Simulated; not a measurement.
# Timings for C4H3F4N: r²SCAN, CCSD(T) and more

C4H3F4N (SMILES N=C(C=CF)C(F)(F)F) has 12 atoms, and is taken here as neutral and with spin multiplicity 1. A run at the CCSD(T)/def2-SVP level (141 basis functions) needed 34 s, on 4 threads of an Arm Neoverse V2. Every run below took under a minute.

Neighbour distances include: C–F 1.33 to 1.36 Å, C–N 1.28 Å, C–C 1.35 to 1.54 Å, N–H 1.03 Å. Single points, computed with an electronic-structure code. Each run used 4 threads of an Arm Neoverse V2.
- MP2 (def2-TZVPP, 321 functions; 9 frozen orbitals): 7.8 s; energy −607.45098 hartree, correlation energy −1.81542 hartree
- CCSD(T) (def2-SVP, 141 functions; 9 frozen orbitals): 34 s; energy −606.39262 hartree, correlation energy −1.49196 hartree

No ratio is drawn from the two times, since the runs differ in settings.

Another geometry was used too. Neighbour distances include: C–F 1.33 to 1.35 Å, C–N 1.26 Å, C–C 1.33 to 1.53 Å, N–H 1.02 Å. Single point, run with an electronic-structure code. Settings: def2-SVP (141 functions); no search from other starts. r²SCAN-D4 took 1.3 s on 4 threads of an Arm Neoverse V2. Result: energy −607.57038 hartree.

The CCSD(T)/def2-SVP run was launched with `dft run input.yaml --threads 4 --pin off --max-ram 7830MiB --events-out events.jsonl --progress --plain --runs-dir runs`.

Each time is the wall time of a single run on a shared host, where other jobs can slow it. The program was a development build of December 2026, and later builds may differ in speed. Unless noted, its times include a search for a lower state from other starts. Results belong to these settings; their convergence is not shown here.
